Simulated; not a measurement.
# What r²SCAN and CCSD(T) cost for CBO3

CBO3 (SMILES [O]C12OB1O2) has 5 atoms, and is taken here as neutral and with spin multiplicity 2. A run at the CCSD(T)/def2-SVP level (70 basis functions) took 9.0 s, on 1 thread of an Arm Neoverse V2. Every run below took under ten seconds.

Neighbour distances: C–O 1.18 to 1.42 Å, B–O 1.40 Å, B–C 1.88 Å. Single points, computed with an electronic-structure code. Settings: unrestricted. Hardware for each run: 1 thread of an Arm Neoverse V2.
- MP2 (def2-TZVPP, 155 functions; 5 frozen orbitals): 3.6 s; energy −288.16444 hartree, correlation energy −0.90063 hartree
- CCSD(T) (def2-SVP, 70 functions; 5 frozen orbitals): 9.0 s; energy −287.66502 hartree, correlation energy −0.75132 hartree

No cost ratio is given, since the runs differ in settings.

Another geometry was used too. Neighbour distances: C–O 1.17 to 1.37 Å, B–O 1.40 Å, B–C 1.83 Å. Single point, computed with an electronic-structure code. Settings: def2-SVP (70 functions); unrestricted; no search from other starts. r²SCAN-D4 took 2.2 s on 1 thread of an Arm Neoverse V2. Result: energy −288.25397 hartree.

The CCSD(T)/def2-SVP run was launched with `dft run input.yaml --threads 1 --pin off --max-ram 2610MiB --events-out events.jsonl --progress --plain --runs-dir runs`.

Each time is the wall time of a single run on a host shared with other jobs, which makes it rough. The times of the program are those of a development build of December 2026. Unless noted, its times include a search for a lower state from other starts. Results belong to these settings; their convergence is not shown here.
